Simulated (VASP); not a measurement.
# How long does r²SCAN take for MgH12O6Cl2?

The system is a disordered cell of composition MgH12O6Cl2. A run at the r²SCAN-D3(BJ) level (21 atoms, 1×1×1 k mesh) needed 93 s in VASP, with 1 MPI rank on an AMD EPYC (Zen 5). Every run below took under five minutes.

Cell: 21 atoms, edges of 6.468 Å, angles of 90°, 12.89 Å³ per atom. Single point with forces and stress, run with VASP 6.6.1. Settings: plane waves to 580 eV with PAW (Cl, H, Mg, O); a 1×1×1 k mesh; no spin polarisation. r²SCAN-D3(BJ) took 93 s with 1 MPI rank on an AMD EPYC (Zen 5). Result: pressure 0.0 GPa, largest force 2.834 eV/Å.

The forces show that the atoms are well away from equilibrium. The time of r²SCAN-D3(BJ) includes a first step with PBE, which took 23 s.

Another structure of this composition: 21 atoms, edges of 6.050 Å, angles of 90°, 10.54 Å³ per atom. Single point with forces and stress, computed with VASP 6.6.1. Settings: plane waves to 520 eV with PAW (Cl, H, Mg, O); a 1×1×1 k mesh; no spin polarisation. PBE-D3(BJ) took 17 s with 1 MPI rank on an Intel Xeon 6975P-C (Granite Rapids). Result: pressure 0.0 GPa, largest force 1.337 eV/Å.

The forces show that the atoms are well away from equilibrium.

Each step of the r²SCAN-D3(BJ) run was launched with `mpirun -np 1 vasp_gam > vasp.out`.

Each time is the wall time of a single run on a shared host, where other jobs can slow it. The 1×1×1 mesh is coarse, and a denser one would cost more. The results hold for the settings shown, and need not be converged.
